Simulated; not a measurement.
# Timings for C2LiO: PBE, CCSD(T) and more

C2LiO has 4 atoms, and is taken here with a charge of −1 and with spin multiplicity 1. A run at the CCSD(T)/def2-TZVPPD level (136 basis functions) needed 10 s, on 2 threads of an Arm Neoverse V2. Every run below took under a minute.

Neighbour distances: C–O 1.28 Å, C–C 1.26 Å, Li–O 1.61 Å. Single points, computed with an electronic-structure code. Settings: def2-TZVPPD (136 functions). Each one ran with 2 threads of an Arm Neoverse V2.
- PBE-D4: 18 s; energy −158.74396 hartree
- r²SCAN-D4: 43 s; energy −158.84258 hartree
- B3LYP-D4: 25 s; energy −158.94535 hartree
- PBE0-D4: 22 s; energy −158.72990 hartree, HOMO–LUMO gap 0.77 eV
- ωB97M-V: 19 s; energy −158.87028 hartree
- CCSD(T) (3 frozen orbitals): 10 s; energy −158.60688 hartree, correlation energy −0.62622 hartree

With matching settings and hardware, r²SCAN-D4 took about 2.4 times as long as PBE-D4, ωB97M-V about 1.1 times and CCSD(T) about 0.57 times. A ratio under one can come from fewer iterations or a quieter host. The highest filled level lies above zero in at least one run, where the extra charge is then held only by the finite basis.

The CCSD(T) run was launched with `dft run in.yaml --threads 2 --pin off --events-out ev --progress --plain --max-ram 4352MiB`.

Each time is the wall time of a single run on a shared host, where other jobs can slow it. The times of the program are those of a development build of December 2026. Unless noted, its times include a search for a lower state from other starts. Results belong to these settings; their convergence is not shown here.
